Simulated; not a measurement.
What PBE and RPA@PBE cost for WN2

WN2 has 3 atoms, and is taken here with a charge of +1 and with spin multiplicity 2. A run at the RPA@PBE/def2-SVP level (60 basis functions) finished in 62 s, on 1 thread of an AMD EPYC 7R13 (Zen 3). Every run below took under five minutes.

Neighbour distances: W–N 1.89 Å, N–N 1.13 Å. Single points, run with an electronic-structure code. Settings: def2-SVP (60 functions); unrestricted; core potential. Each run used 1 thread of an AMD EPYC 7R13 (Zen 3).

Method   Energy (hartree)  Correlation energy (hartree)  Wall time  Notes
PBE      −176.00050        –                             34 s
r²SCAN   −176.05921        –                             89 s
HF       −174.86233        –                             11 s
B3LYP    −176.09799        –                             36 s
PBE0     −175.94242        –                             30 s
ωB97M-V  −175.95102        –                             78 s
B2PLYP   −175.77482        –                             64 s       6 frozen orbitals
RPA@PBE  −175.43940        −0.63026                      62 s       6 frozen orbitals

No ratio to PBE is drawn for the higher levels, because of searches for a lower state. ⟨S²⟩ of the unrestricted determinant reaches 3.01, against 0.75 for a pure spin state.

The RPA@PBE run was launched with:
    dft run in.yaml --threads 1 --pin off --events-out ev --progress --plain --max-ram 2816MiB --backend cpu

Each time is the wall time of a single run on a shared host, where other jobs can slow it. The times of the program are those of a development build of December 2026. Unless noted, its times include a search for a lower state from other starts. Results belong to these settings; their convergence is not shown here.
